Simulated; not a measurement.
# The cost of calculations on C4H4ClNO

C4H4ClNO (SMILES Cc1cc(Cl)on1) has 11 atoms, and is taken here as neutral and with spin multiplicity 1. A run at the r²SCAN-D4/def2-SVP level (122 basis functions) took 1.9 s, on 2 threads of an Intel Xeon at 2.7 GHz.

Neighbour distances include: C–Cl 1.69 Å, N–O 1.35 Å, C–O 1.34 Å, C–N 1.31 Å. Single points, run with an electronic-structure code. Each one ran with 2 threads of an Intel Xeon at 2.7 GHz.

| Method | Basis | Energy (hartree) | Wall time | Notes |
| --- | --- | --- | --- | --- |
| r²SCAN-D4 | def2-SVP (122 functions) | −744.41106 | 1.9 s | no search from other starts |
| HF | STO-3G (43 functions) | −734.06880 | 0.39 s |  |

No cost ratio is given, since the runs differ in settings.

The r²SCAN-D4/def2-SVP run was launched with `dft run input.yaml --threads 2 --pin off --max-ram 4350MiB --events-out events.jsonl --progress --plain --runs-dir runs`.

Each time is the wall time of a single run on a host shared with other jobs, which makes it rough. The times of the program are those of a development build of December 2026. Unless noted, its times include a search for a lower state from other starts. Results belong to these settings; their convergence is not shown here.
